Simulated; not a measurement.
Pb4S4: results and run times by method

Pb4S4 has 8 atoms, and is taken here with a charge of +1 and with spin multiplicity 2. A run at the PBE0-D4/def2-SVP level (176 basis functions) took 12 s, on 4 threads of an AMD EPYC 9R45 (Zen 5). Every run below took under a minute.

Neighbour distances: Pb–S 2.71 Å. Single points, run with an electronic-structure code. Settings: def2-SVP (176 functions); unrestricted; no search from other starts; core potential. Each one ran with 4 threads of an AMD EPYC 9R45 (Zen 5).

Method   Energy (hartree)  Wall time  Notes
PBE-D4   −2363.38148       7.0 s      started from an earlier run
PBE0-D4  −2363.36267       12 s

No cost ratio is given, since the runs differ in settings.

The PBE0-D4 run was launched with:
    dft run in.yaml --threads 4 --pin off --events-out ev --progress --plain --max-ram 4787MiB

Each time is the wall time of a single run on a shared host, where other jobs can slow it. The times of the program are those of a development build of December 2026. Results belong to these settings; their convergence is not shown here.
